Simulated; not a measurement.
# The cost of calculations on AsH

AsH has 2 atoms, and is taken here with a charge of −1 and with spin multiplicity 2. A run at the full CI/aug-cc-pVDZ level (45 basis functions) took 17 s, on one NVIDIA H100 GPU and 2 threads of an AMD EPYC 7R13 (Zen 3). Every run below took under a minute.

No bond of normal length joins As and H, which come within 2.05 Å. Single points, run with an electronic-structure code.

| Method | Basis | Energy (hartree) | Correlation energy (hartree) | Wall time | Hardware | Notes |
| --- | --- | --- | --- | --- | --- | --- |
| PBE | aug-cc-pVTZ (82 functions) | −2236.12838 | – | 2.4 s | 1 thread, AMD EPYC 9R45 (Zen 5) | unrestricted |
| revPBE | aug-cc-pVTZ (82 functions) | −2236.29197 | – | 2.6 s | 1 thread, AMD EPYC 9R45 (Zen 5) | unrestricted |
| r²SCAN | aug-cc-pVTZ (82 functions) | −2236.45283 | – | 4.7 s | 1 thread, AMD EPYC 9R45 (Zen 5) | unrestricted |
| HF | aug-cc-pVTZ (82 functions) | −2234.76679 | – | 2.4 s | 1 thread, AMD EPYC 9R45 (Zen 5) | unrestricted |
| B3LYP | aug-cc-pVTZ (82 functions) | −2236.51429 | – | 1.1 s | 1 thread, AMD EPYC 9R45 (Zen 5) | unrestricted |
| PBE0 | aug-cc-pVTZ (82 functions) | −2236.18951 | – | 0.81 s | 1 thread, AMD EPYC 9R45 (Zen 5) | unrestricted |
| ωB97M-V | aug-cc-pVTZ (82 functions) | −2236.33342 | – | 3.0 s | 1 thread, AMD EPYC 9R45 (Zen 5) | unrestricted |
| B2PLYP | aug-cc-pVTZ (82 functions) | −2236.05054 | – | 2.0 s | 1 thread, AMD EPYC 9R45 (Zen 5) | 14 frozen orbitals; unrestricted |
| RPA@PBE | aug-cc-pVTZ (82 functions) | −2235.01456 | −0.26964 | 5.5 s | 1 thread, AMD EPYC 9R45 (Zen 5) | 14 frozen orbitals; unrestricted |
| SC-NEVPT2(5,7) | def2-mTZVP (39 functions) | −2235.02323 | – | 2.4 s | 1 thread, AMD EPYC 9R45 (Zen 5) | restricted open-shell |
| CCSD(T) | aug-cc-pVTZ (82 functions) | −2234.93070 | −0.16388 | 12 s | 1 thread, AMD EPYC 9R45 (Zen 5) | 14 frozen orbitals; unrestricted |
| CCSDT | def2-SVP (37 functions) | −2254.08283 | −0.24006 | 3.4 s | 1 thread, AMD EPYC 9R45 (Zen 5) | 9 frozen orbitals; restricted open-shell; scalar-relativistic |
| CCSDT(Q) | aug-cc-pVTZ (82 functions) | −2234.93242 | −0.16560 | 48 s | 1 thread, AMD EPYC 9R45 (Zen 5) | 14 frozen orbitals; unrestricted |
| CCSDTQ | aug-cc-pVDZ (45 functions) | −2234.83382 | −0.13843 | 26 s | 1 × NVIDIA H100 + 2 threads, AMD EPYC 7R13 (Zen 3) | 14 frozen orbitals; unrestricted |
| full CI | aug-cc-pVDZ (45 functions) | −2234.83376 | – | 17 s | 1 × NVIDIA H100 + 2 threads, AMD EPYC 7R13 (Zen 3) | 14 frozen orbitals; restricted open-shell |

No ratio to PBE/aug-cc-pVTZ is drawn for the higher levels, because of different hardware or settings or searches for a lower state. The highest filled level lies above zero in at least one run, where the extra charge is then held only by the finite basis. CCSDT(Q)/aug-cc-pVTZ lies 1.72 millihartree below CCSD(T)/aug-cc-pVTZ. The T1 diagnostic reaches 0.046, so coupled cluster is less dependable here than usual. A busy host probably lengthened the run of full CI/aug-cc-pVDZ.

The full CI/aug-cc-pVDZ run was launched with `dft run in.yaml --threads 2 --pin off --events-out ev --progress --plain --max-ram 24576MiB --backend cuda --devices 0, --max-vram 18GiB`.

Each time is the wall time of a single run on a shared host, where other jobs can slow it. Other jobs may have used the GPU too. The program was a development build of December 2026, and later builds may differ in speed. Unless noted, its times include a search for a lower state from other starts. Results belong to these settings; their convergence is not shown here.
